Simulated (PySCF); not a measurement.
# Timings for PrH10O5: BLYP, CAM-B3LYP and more

PrH10O5 has 16 atoms, and is taken here with a charge of +3 and with spin multiplicity 1. A run at the CAM-B3LYP level (153 basis functions) needed 6.6 s in PySCF, on 4 threads of an AMD EPYC 9R45 (Zen 5), building on an earlier run. Every run below took under ten seconds.

Neighbour distances: Pr–O 2.42 to 2.45 Å, O–H 0.98 Å. Single points with forces, run with PySCF 2.14.0. Settings: Pr lcecp-1-SVP with ECP48, O def2-SVP, H def2-SVP (153 functions); density fitting; 2 f electrons in the core, outside the multiplicity; started from an earlier run. Each run used 4 threads of an AMD EPYC 9R45 (Zen 5).
- BLYP: 5.6 s; energy −413.73950 hartree, HOMO–LUMO gap 6.12 eV
- revPBE: 5.6 s; energy −413.76584 hartree, HOMO–LUMO gap 6.14 eV
- CAM-B3LYP: 6.6 s; energy −413.69624 hartree, HOMO–LUMO gap 11.58 eV

No ratio to BLYP is drawn for CAM-B3LYP, because of a start from an earlier run.

The CAM-B3LYP run was launched with `OMP_NUM_THREADS=4 python run.py`.

Each time is the wall time of a single run on a host shared with other jobs, which makes it rough. The results hold for the settings shown, and need not be converged.
